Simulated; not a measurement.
# How long does MP2 take for CH7BGaNO?

CH7BGaNO has 12 atoms, and is taken here with a charge of −1 and with spin multiplicity 2. A run at the MP2/cc-pVTZ-DK level (261 basis functions) took 77 s, on 4 threads of an Arm Neoverse V2. Every run below took under five minutes.

Neighbour distances include: Ga–O 1.92 Å, Ga–N 1.80 Å, B–O 1.38 Å, B–N 1.62 Å. The geometry need not be a minimum. Single point with forces, computed with an electronic-structure code. Settings: cc-pVTZ-DK (261 functions); restricted open-shell. MP2 (18 frozen orbitals) took 77 s on 4 threads of an Arm Neoverse V2. Result: energy −2139.07395 hartree, correlation energy −0.85554 hartree.

Another geometry was used too. Neighbour distances include: Ga–O 2.19 Å, Ga–N 1.83 Å, Ga–B 2.49 Å, B–O 1.39 Å. The geometry need not be a minimum. Single point, run with an electronic-structure code. Settings: STO-3G (45 functions); unrestricted. PBE-QIDH (13 frozen orbitals) took 2.7 s on 4 threads of an Arm Neoverse V2. Result: energy −2095.84271 hartree.

The MP2/cc-pVTZ-DK run was launched with `dft run in.yaml --threads 4 --pin off --events-out ev --progress --plain --max-ram 10444MiB`.

Times are wall-clock times, each measured once on a shared host, where other jobs can slow it. The times of the program are those of a development build of December 2026. Unless noted, its times include a search for a lower state from other starts. Results belong to these settings; their convergence is not shown here.
